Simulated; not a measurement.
# What PBE and r²SCAN cost for ZrOs

The system is a crystal of composition ZrOs. A relaxation of cell and atoms at the r²SCAN level (4 atoms, 4×4×4 k mesh) needed 6.9 s, on 1 thread of an AMD EPYC 9R45 (Zen 5). Every run below took under a minute.

Starting cell: 4 atoms, space group Fd-3m, edges of 4.672 Å, angles of 60°, 18.03 Å³ per atom. Relaxations of cell and atoms, run with an electronic-structure code. Settings: a 4×4×4 k mesh; no spin polarisation.
- PBE (plane waves to 420 eV with PAW): 12 s on 1 thread of an Arm Neoverse N1; relaxed volume 17.28 Å³/atom, no gap
- r²SCAN (plane waves to 500 eV with PAW): 6.9 s on 1 thread of an AMD EPYC 9R45 (Zen 5); relaxed volume 17.06 Å³/atom, no gap

No cost ratio is given, since the runs differ in hardware and settings.

The r²SCAN run was launched with `dft run input.yaml --threads 1 --pin off --max-ram 3072MiB --backend cpu --events-out ev --progress --plain --runs-dir out`.

Times are wall-clock times, each measured once on a host shared with other jobs, which makes it rough. The program was a development build of December 2026, and later builds may differ in speed. Results belong to these settings; their convergence is not shown here.
